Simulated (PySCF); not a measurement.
# The cost of calculations on C6H7ClO2

C6H7ClO2 (SMILES C=C(Cl)C1OC(C)C1=O) has 16 atoms, and is taken here as neutral and with spin multiplicity 1. An NMR calculation at the PBE0/pcSseg-1 level (195 basis functions) finished in 37 s in PySCF, on 1 thread of an Arm Neoverse V1. Every run below took under five minutes.

Neighbour distances: C–Cl 1.73 Å, C–O 1.19 to 1.44 Å, C–C 1.32 to 1.53 Å, C–H 1.07 to 1.10 Å. NMR calculations, computed with PySCF 2.14.0 (with in-house routines). Settings: density fitting.

| Method | Basis | Mean C shielding (ppm) | Mean H shielding (ppm) | HOMO–LUMO gap (eV) | Wall time | Hardware | Notes |
| --- | --- | --- | --- | --- | --- | --- | --- |
| OPBE | pcSseg-1 (195 functions) | 75.5 | 27.67 | 3.66 | 4.8 min | 1 thread, Intel Xeon at 2.5 GHz |  |
| PBE0 | pcSseg-1 (195 functions) | 69.9 | 27.76 | 6.03 | 37 s | 1 thread, Arm Neoverse V1 | also fields on a grid |
| ωB97X-D | pcseg-1 (165 functions) | 78.9 | 28.04 | 9.73 | 1.8 min | 1 thread, Intel Xeon at 2.5 GHz |  |

No ratio to OPBE/pcSseg-1 is drawn for PBE0/pcSseg-1 or ωB97X-D/pcseg-1, since the runs differ in hardware or settings.

Each time is the wall time of a single run on a shared host, where other jobs can slow it. Results belong to these settings; their convergence is not shown here.
